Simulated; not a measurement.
# K3AsF6 at 2 levels of theory: results, times and hardware

The system is a crystal of composition K3AsF6. A relaxation of cell and atoms at the r²SCAN level (10 atoms, 4×4×4 k mesh) took 30 s, on 1 thread of a virtual AMD Turin (Zen 5). Every run below took under a minute.

Starting cell: 10 atoms, space group Fm-3m, edges of 6.483 Å, angles of 60°, 19.26 Å³ per atom. Relaxations of cell and atoms, run with an electronic-structure code. Settings: a 4×4×4 k mesh; no spin polarisation.

| Method | Basis | Relaxed volume (Å³/atom) | Gap (eV) | Wall time | Hardware |
| --- | --- | --- | --- | --- | --- |
| PBEsol | PAW, 420 eV | 18.32 | 4.22 | 6.8 s | 4 threads, Arm Neoverse V2 |
| r²SCAN | PAW, 500 eV | 18.29 | 4.75 | 30 s | 1 thread, virtual AMD Turin (Zen 5) |

No ratio is drawn from the two times, since the runs differ in hardware and settings.

The r²SCAN run was launched with `dft run input.yaml --threads 1 --pin off --max-ram 3072MiB --backend cpu --events-out ev --progress --plain --runs-dir out`.

Times are wall-clock times, each measured once on a shared host, where other jobs can slow it. The program was a development build of December 2026, and later builds may differ in speed. Gaps are read on the k mesh, which can miss the band edges. The results hold for the settings shown, and need not be converged.
